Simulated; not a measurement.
# What HF and r²SCAN cost for CH4AlPSi

CH4AlPSi has 8 atoms, and is taken here as neutral and with spin multiplicity 1. A run at the r²SCAN-D4/def2-SVP level (88 basis functions) finished in 1.3 s, on 1 thread of an Intel Xeon 6975P-C (Granite Rapids). Every run below took under ten seconds.

Neighbour distances include: Al–P 2.47 Å, Al–Si 2.48 Å, C–P 1.69 Å, Si–C 1.87 Å. Single points, computed with an electronic-structure code. Hardware for each run: 1 thread of an Intel Xeon 6975P-C (Granite Rapids).
- r²SCAN-D4 (def2-SVP, 88 functions; no search from other starts): 1.3 s; energy −913.29925 hartree
- HF (STO-3G, 36 functions): 0.18 s; energy −901.13949 hartree

No ratio is drawn from the two times, since the runs differ in settings.

The r²SCAN-D4/def2-SVP run was launched with `dft run input.yaml --threads 1 --pin off --max-ram 2610MiB --events-out events.jsonl --progress --plain --runs-dir runs`.

Each time is the wall time of a single run on a host shared with other jobs, which makes it rough. The times of the program are those of a development build of December 2026. Unless noted, its times include a search for a lower state from other starts. The results hold for the settings shown, and need not be converged.
